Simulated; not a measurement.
What PBE and PBE0 cost for C2B8

C2B8 has 10 atoms, and is taken here as neutral and with spin multiplicity 3, which need not be its ground state. A run at the PBE0-D4/def2-TZVP level (310 basis functions) needed 25 s, on 4 threads of an Arm Neoverse V1.

Neighbour distances: B–C 1.39 to 1.64 Å, B–B 1.54 to 1.91 Å. Single points, run with an electronic-structure code. Settings: def2-TZVP (310 functions); unrestricted; no search from other starts. Each one ran with 4 threads of an Arm Neoverse V1.

Method     Energy (hartree)  Wall time  Notes
PBE-D4     −274.41332        18 s       started from an earlier run
r²SCAN-D4  −274.64212        17 s       started from an earlier run
PBE0-D4    −274.43975        25 s

No ratio to PBE-D4 is drawn for r²SCAN-D4 or PBE0-D4, because of different settings or a start from an earlier run.

The PBE0-D4 run was launched with:
    dft run in.yaml --threads 4 --pin off --events-out ev --progress --plain --max-ram 4787MiB

Times are wall-clock times, each measured once on a host shared with other jobs, which makes it rough. The program was a development build of December 2026, and later builds may differ in speed. The results hold for the settings shown, and need not be converged.
